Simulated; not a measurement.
# Timings for CHF3K: PBE, CCSD(T) and more

CHF3K (SMILES FC(F)F.[K+]) has 6 atoms, and is taken here with a charge of +1 and with spin multiplicity 1. A run at the CCSD(T)/def2-TZVPPD level (210 basis functions) needed 74 s, on 4 threads of an Arm Neoverse V2. Every run below took under five minutes.

Neighbour distances: C–F 1.34 Å, C–H 1.09 Å. No bond of normal length joins K and CHF3, which come within 3.52 Å. Single points, run with an electronic-structure code. Each one ran with 4 threads of an Arm Neoverse V2.

| Method | Basis | Energy (hartree) | Correlation energy (hartree) | HOMO–LUMO gap (eV) | Wall time | Notes |
| --- | --- | --- | --- | --- | --- | --- |
| PBE-D4 | def2-TZVPPD (210 functions) | −937.61236 | – | – | 1.6 s |  |
| revPBE-D4 | def2-TZVPPD (210 functions) | −937.95382 | – | – | 1.5 s |  |
| B97M-V | def2-TZVPPD (210 functions) | −937.89396 | – | – | 7.0 s |  |
| r²SCAN-D4 | def2-TZVPPD (210 functions) | −937.97968 | – | – | 3.0 s |  |
| HF | STO-3G (34 functions) | −925.11967 | – | – | 0.10 s |  |
| B3LYP-D4 | def2-TZVPPD (210 functions) | −938.17472 | – | – | 2.2 s |  |
| HSE06-D4 | def2-TZVPPD (210 functions) | −937.63913 | – | – | 2.0 s |  |
| PBE0-D4 | def2-TZVPPD (210 functions) | −937.66125 | – | 10.23 | 1.8 s |  |
| B2PLYP | def2-TZVPPD (210 functions) | −937.82012 | – | – | 3.6 s | 9 frozen orbitals |
| MP2 | def2-QZVPPD (364 functions) | −937.15970 | −1.19178 | – | 8.5 s | 9 frozen orbitals |
| CCSD(T) | def2-TZVPPD (210 functions) | −937.05682 | −1.11370 | – | 74 s | 9 frozen orbitals |

With matching settings and hardware, PBE0-D4/def2-TZVPPD took about 1.1 times as long as PBE-D4/def2-TZVPPD, B2PLYP/def2-TZVPPD about 2.2 times and CCSD(T)/def2-TZVPPD about 46 times. No ratio to PBE-D4/def2-TZVPPD is drawn for MP2/def2-QZVPPD, since the runs differ in settings.

The CCSD(T)/def2-TZVPPD run was launched with `dft run in.yaml --threads 4 --pin off --events-out ev --progress --plain --max-ram 9574MiB`.

Each time is the wall time of a single run on a host shared with other jobs, which makes it rough. The program was a development build of December 2026, and later builds may differ in speed. Unless noted, its times include a search for a lower state from other starts. The results hold for the settings shown, and need not be converged.
